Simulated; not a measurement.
# Timings for C3H9BO2S: r²SCAN, CCSD(T) and more

C3H9BO2S (SMILES CSC(C)B(O)O) has 16 atoms, and is taken here as neutral and with spin multiplicity 1. A run at the CCSD(T)/def2-SVP level (147 basis functions) took 37 s, on 4 threads of an Arm Neoverse V1.

Neighbour distances include: C–S 1.82 to 1.85 Å, B–O 1.36 Å, C–C 1.54 Å, B–C 1.59 Å. Single points, computed with an electronic-structure code. Each one ran with 4 threads of an Arm Neoverse V1.

| Method | Basis | Energy (hartree) | Correlation energy (hartree) | Wall time | Notes |
| --- | --- | --- | --- | --- | --- |
| MP2 | def2-TZVPP (354 functions) | −692.32214 | −1.28189 | 10 s | 11 frozen orbitals |
| CCSD(T) | def2-SVP (147 functions) | −691.67715 | −1.11654 | 37 s | 11 frozen orbitals |

No cost ratio is given, since the runs differ in settings.

Another geometry was used too. Neighbour distances include: C–S 1.82 to 1.84 Å, B–O 1.35 Å, C–C 1.52 Å, B–C 1.61 Å. Single point, run with an electronic-structure code. Settings: def2-SVP (147 functions); no search from other starts. r²SCAN-D4 took 2.1 s on 4 threads of an Arm Neoverse V1. Result: energy −692.80993 hartree.

The CCSD(T)/def2-SVP run was launched with `dft run input.yaml --threads 4 --pin off --max-ram 7830MiB --events-out events.jsonl --progress --plain --runs-dir runs`.

Times are wall-clock times, each measured once on a shared host, where other jobs can slow it. The times of the program are those of a development build of December 2026. Unless noted, its times include a search for a lower state from other starts. Results belong to these settings; their convergence is not shown here.
